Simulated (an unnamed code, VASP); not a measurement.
# CuAl31HO48 at 3 levels of theory: results, times and hardware

The system is a supercell of composition CuAl31HO48 with a charge of +1 per cell. A run at the HSE06 level (81 atoms, 1×1×1 k mesh) finished in 2.6 min in the unnamed code, on 8 threads of an Arm Neoverse V2, building on an earlier run.

Cell: 81 atoms, edges of 10.361 Å, angles of 55.3°, 8.65 Å³ per atom. Single points with forces, computed with the unnamed code. Settings: a 1×1×1 k mesh; spin-polarised; total moment held. Each one ran with 8 threads of an Arm Neoverse V2.

| Method | Basis | Gap (eV) | Largest force (eV/Å) | Net moment (μB) | Wall time | Notes |
| --- | --- | --- | --- | --- | --- | --- |
| PBE | PAW (an earlier set), 420 eV | 0.83 | 0.036 | 2.00 | 4.6 s | started from an earlier run |
| r²SCAN | PAW (an earlier set), 500 eV | 1.41 | 0.429 | 2.00 | 26 s |  |
| HSE06 | PAW (an earlier set), 420 eV | 2.85 | 0.565 | 2.00 | 2.6 min | started from an earlier run; also populations, field gradients and analysis of states |

No ratio to PBE is drawn for r²SCAN or HSE06, since the runs differ in settings. The gap is 2.02 eV wider with HSE06 than with PBE.

The cell is the same as above. Single points with forces, stress and populations, run with VASP 6.6.1. Settings: a 1×1×1 k mesh; spin-polarised; total moment held.

| Method | Basis | Largest force (eV/Å) | Net moment (μB) | Hardware | Notes |
| --- | --- | --- | --- | --- | --- |
| r²SCAN | PAW (Al, Cu, H, O), 580 eV | 0.310 | 2.00 | 1 × NVIDIA H100 + 1 MPI rank, AMD EPYC 7R13 (Zen 3) | also fields on a grid |
| HSE06 | PAW (Al, Cu, H, O), 520 eV | 0.446 | 2.00 | 8 MPI ranks, Intel Xeon Platinum 8488C (Sapphire Rapids) | PRECFOCK = Fast; also field gradients |

The HSE06 (unnamed code) run was launched with `dft run input.yaml --threads 8 --pin off --max-ram 19783MiB --backend cpu --events-out ev --progress --plain --runs-dir out`.

Each time is the wall time of a single run on a host shared with other jobs, which makes it rough. The times of the unnamed code are those of a development build of December 2026. With spin, its times can include a search for a lower state. Gaps lie between the cell's highest filled and lowest empty level on the k mesh. The 1×1×1 mesh is coarse, and a denser one would cost more. The results hold for the settings shown, and need not be converged.
